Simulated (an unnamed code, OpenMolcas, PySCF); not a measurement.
C6H14S at 16 levels of theory: results, times and hardware

C6H14S (SMILES CCCCSCC) has 21 atoms, and is taken here as neutral and with spin multiplicity 1. A run at the CCSD(T)/def2-TZVPP level (424 basis functions) finished in 31 s in the unnamed code, on one NVIDIA H100 GPU and 2 threads of an AMD EPYC 7R13 (Zen 3).

Neighbour distances: C–S 1.80 to 1.81 Å, C–C 1.52 Å, C–H 1.09 to 1.10 Å. Single points, computed with the unnamed code.

Method    Basis                       Energy (hartree)  Correlation energy (hartree)  HOMO–LUMO gap (eV)  Wall time  Hardware                                            Notes
LDA       def2-TZVPP (424 functions)  −631.72952        –                             4.98                13 s       1 × NVIDIA H100 + 2 threads, AMD EPYC 7R13 (Zen 3)
BLYP-D4   def2-TZVPP (424 functions)  −635.24498        –                             4.97                15 s       1 × NVIDIA H100 + 2 threads, AMD EPYC 7R13 (Zen 3)
B97M-V    def2-TZVPP (424 functions)  −635.27333        –                             5.56                15 s       1 × NVIDIA H100 + 2 threads, AMD EPYC 7R13 (Zen 3)
r²SCAN    6-31G (95 functions)        −634.97226        –                             –                   3.0 s      2 threads, AMD EPYC 7R13 (Zen 3)
HSE06-D4  def2-TZVPP (424 functions)  −634.92198        –                             6.34                12 s       1 × NVIDIA H100 + 2 threads, AMD EPYC 7R13 (Zen 3)
LC-ωPBE   def2-TZVPP (424 functions)  −635.11136        –                             11.94               11 s       1 × NVIDIA H100 + 2 threads, AMD EPYC 7R13 (Zen 3)
PBE0-D4   def2-TZVPP (424 functions)  −634.94593        –                             7.11                15 s       1 × NVIDIA H100 + 2 threads, AMD EPYC 7R13 (Zen 3)
B2PLYP    def2-TZVPP (424 functions)  −635.00298        –                             –                   13 s       1 × NVIDIA H100 + 2 threads, AMD EPYC 7R13 (Zen 3)  11 frozen orbitals
MP2       def2-QZVPP (832 functions)  −634.33395        −1.32056                      –                   11 s       1 × NVIDIA H100 + 2 threads, AMD EPYC 7R13 (Zen 3)  11 frozen orbitals
RPA@PBE   def2-TZVPP (424 functions)  −635.01594        −2.09523                      –                   17 s       1 × NVIDIA H100 + 2 threads, AMD EPYC 7R13 (Zen 3)  11 frozen orbitals
CCSD(T)   def2-TZVPP (424 functions)  −634.36587        −1.37509                      –                   31 s       1 × NVIDIA H100 + 2 threads, AMD EPYC 7R13 (Zen 3)  11 frozen orbitals

No ratio to LDA/def2-TZVPP is drawn for the higher levels, because of different hardware or settings or a GPU on a shared host. A busy host probably lengthened several of these runs.

Another geometry was used too. Neighbour distances: C–S 1.81 Å, C–C 1.52 Å, C–H 1.09 to 1.10 Å. Single points, run with PySCF 2.14.0. Settings: def2-SVP (172 functions). Hardware for each run: 1 thread of an Intel Xeon at 2.7 GHz.

Method  Energy (hartree)  HOMO–LUMO gap (eV)  Dipole (D)  Notes
PBE     −634.44656        5.46                1.47
TPSS    −635.03790        5.88                1.55
ωB97X   −634.90959        12.01               1.57
B2PLYP  −634.52853        –                   –           11 frozen orbitals

Another geometry was used too. Neighbour distances: C–S 1.83 Å, C–C 1.52 to 1.53 Å, C–H 1.09 Å. Single points, computed with OpenMolcas 26.06.

Method  Basis                       Energy (hartree)  HOMO–LUMO gap (eV)  Dipole (D)  Hardware                                             Notes
RGE2    6-31G (95 functions)        −633.31141        5.85                1.89        1 thread, Intel Xeon Platinum 8259CL (Cascade Lake)
BHLYP   ANO-RCC-VDZ (95 functions)  −636.43651        8.19                1.94        1 thread, Arm Neoverse V2                            DKH1

The CCSD(T)/def2-TZVPP run was launched with:
    dft run in.yaml --threads 2 --pin off --events-out ev --progress --plain --max-ram 32768MiB --backend cuda --devices 0, --max-vram 18GiB

Each time is the wall time of a single run on a shared host, where other jobs can slow it. Other jobs may have used the GPU too. The times of the unnamed code are those of a development build of December 2026. Unless noted, its times include a search for a lower state from other starts. The results hold for the settings shown, and need not be converged.
